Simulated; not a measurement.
Timings for SnNH5S: PBE, CCSD(T) and more

SnNH5S has 8 atoms, and is taken here as neutral and with spin multiplicity 1. A run at the CCSD(T)/def2-TZVPP level (193 basis functions) needed 26 s, on 4 threads of a virtual AMD Turin.

Neighbour distances include: Sn–S 2.88 Å, Sn–N 1.93 Å, Sn–H 1.71 to 1.72 Å, S–H 1.34 to 1.41 Å. The geometry comes from a search for a transition state. Single points, run with an electronic-structure code. Settings: core potential. Each one ran with 4 threads of a virtual AMD Turin.

Method     Basis                       Energy (hartree)  Correlation energy (hartree)  HOMO–LUMO gap (eV)  Wall time  Notes
BLYP-D4    def2-TZVPP (193 functions)  −670.14435        –                             –                   1.4 s
PBE-D4     def2-TZVPP (193 functions)  −669.97086        –                             –                   1.3 s
B97M-V     def2-TZVPP (193 functions)  −670.09748        –                             –                   4.0 s
r²SCAN-D4  def2-TZVPP (193 functions)  −670.22831        –                             –                   1.9 s
B3LYP-D4   def2-TZVPP (193 functions)  −670.31051        –                             –                   1.5 s
PBE0-D4    def2-TZVPP (193 functions)  −670.00644        –                             4.48                1.8 s
ωB97M-V    def2-TZVPP (193 functions)  −670.09434        –                             –                   4.6 s
PBE-QIDH   def2-TZVPP (193 functions)  −669.70926        –                             –                   3.3 s      10 frozen orbitals
MP2        def2-QZVPP (359 functions)  −669.18766        −1.00298                      –                   8.0 s      10 frozen orbitals
RPA@PBE    def2-TZVPP (193 functions)  −669.30155        −1.18984                      –                   3.2 s      10 frozen orbitals
CCSD(T)    def2-TZVPP (193 functions)  −668.98068        −0.81303                      –                   26 s       10 frozen orbitals

At the same numerical settings on the same kind of machine, PBE-QIDH/def2-TZVPP took about 2.6 times as long as PBE-D4/def2-TZVPP, RPA@PBE/def2-TZVPP about 2.6 times and CCSD(T)/def2-TZVPP about 21 times. No ratio to PBE-D4/def2-TZVPP is drawn for MP2/def2-QZVPP, since the runs differ in settings.

The CCSD(T)/def2-TZVPP run was launched with:
    dft run in.yaml --threads 4 --pin off --events-out ev --progress --plain --max-ram 9574MiB

Each time is the wall time of a single run on a host shared with other jobs, which makes it rough. The times of the program are those of a development build of December 2026. Unless noted, its times include a search for a lower state from other starts. The results hold for the settings shown, and need not be converged.
